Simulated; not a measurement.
CH4AlGaGe: results and run times by method

CH4AlGaGe has 8 atoms, and is taken here as neutral and with spin multiplicity 1. A run at the r²SCAN-D4/def2-SVP level (116 basis functions) needed 2.9 s, on 2 threads of an Intel Xeon Platinum 8259CL (Cascade Lake). Every run below took under ten seconds.

Neighbour distances include: Al–Ge 2.85 Å, Ga–Al 2.69 Å, Ge–C 1.79 Å, Al–C 1.96 Å. Single points, run with an electronic-structure code. Each one ran with 2 threads of an Intel Xeon Platinum 8259CL (Cascade Lake).

Method     Basis                     Energy (hartree)  HOMO–LUMO gap (eV)  Wall time  Notes
r²SCAN-D4  def2-SVP (116 functions)  −4284.05617       2.69                2.9 s      no search from other starts
HF         STO-3G (54 functions)     −4231.13318       –                   3.3 s

No cost ratio is given, since the runs differ in settings.

The r²SCAN-D4/def2-SVP run was launched with:
    dft run input.yaml --threads 2 --pin off --max-ram 4350MiB --events-out events.jsonl --progress --plain --runs-dir runs

Times are wall-clock times, each measured once on a shared host, where other jobs can slow it. The times of the program are those of a development build of December 2026. Unless noted, its times include a search for a lower state from other starts. The results hold for the settings shown, and need not be converged.
